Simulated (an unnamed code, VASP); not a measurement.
# What r²SCAN cost for Ti2C5

The system is a crystal of composition Ti2C5. A run at the r²SCAN level (7 atoms, 12×12×4 k mesh) finished in 35 s in the unnamed code, on 1 thread of an Intel Xeon Platinum 8259CL (Cascade Lake).

Starting cell: 7 atoms, space group P-6m2, edges of 3.725, 3.725 and 7.960 Å, angles of 90°, 90° and 120°, 13.66 Å³ per atom. Relaxation of cell and atoms, run with VASP 6.6.1. Settings: plane waves to 600 eV with PAW (C, Ti_sv); a 5×5×2 k mesh; no spin polarisation; PBE. Result: relaxed volume 14.10 Å³/atom, gap 0.34 eV.

Another cell: 7 atoms, space group P-6m2, edges of 3.259, 3.259 and 9.833 Å, angles of 90°, 90° and 120°, 12.92 Å³ per atom. Single point with forces and stress, run with the unnamed code. Settings: plane waves to 500 eV with PAW; a 12×12×4 k mesh; no spin polarisation. r²SCAN took 35 s on 1 thread of an Intel Xeon Platinum 8259CL (Cascade Lake). Result: no gap, pressure −2.5 GPa, largest force 0.217 eV/Å.

The r²SCAN run was launched with `dft run input.yaml --threads 1 --pin off --max-ram 2560MiB --backend cpu --events-out ev --progress --plain --runs-dir out`.

Times are wall-clock times, each measured once on a shared host, where other jobs can slow it. The unnamed code was a development build of December 2026, and later builds may differ in speed. Gaps are read on the k mesh, which can miss the band edges. The results hold for the settings shown, and need not be converged.
